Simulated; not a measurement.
# What PBE and HSE06 cost for CaAl35N36

The system is a supercell of composition CaAl35N36. A run at the HSE06 level (72 atoms, 1×1×1 shifted k mesh) took 2.4 min, on 8 threads of an Intel Xeon 6975P-C (Granite Rapids), building on an earlier run.

Cell: 72 atoms, edges of 9.389, 9.389 and 10.035 Å, angles of 90°, 90° and 120°, 10.64 Å³ per atom. Single points with forces, run with an electronic-structure code. Settings: a 1×1×1 shifted k mesh; spin-polarised; total moment held. Each one ran with 8 threads of an Intel Xeon 6975P-C (Granite Rapids).
- PBE (plane waves to 420 eV with PAW (an earlier set); started from an earlier run): 6.2 s; gap 0.18 eV, largest force 0.015 eV/Å, net moment 1.00 μB
- r²SCAN (plane waves to 500 eV with PAW (an earlier set)): 21 s; gap 0.26 eV, largest force 0.154 eV/Å, net moment 1.00 μB
- HSE06 (plane waves to 420 eV with PAW (an earlier set); started from an earlier run; also populations, field gradients and analysis of states): 2.4 min; gap 0.83 eV, largest force 0.566 eV/Å, net moment 1.00 μB

No ratio to PBE is drawn for r²SCAN or HSE06, since the runs differ in settings. From PBE to HSE06 the gap goes from 0.18 to 0.83 eV. At one k point in this cell, the results of HSE06 may be off.

The HSE06 run was launched with `dft run input.yaml --threads 8 --pin off --max-ram 19783MiB --backend cpu --events-out ev --progress --plain --runs-dir out`.

Times are wall-clock times, each measured once on a shared host, where other jobs can slow it. The times of the program are those of a development build of December 2026. With spin, its times can include a search for a lower state. Gaps lie between the cell's highest filled and lowest empty level on the k mesh. The 1×1×1 mesh is coarse, and a denser one would cost more. Results belong to these settings; their convergence is not shown here.
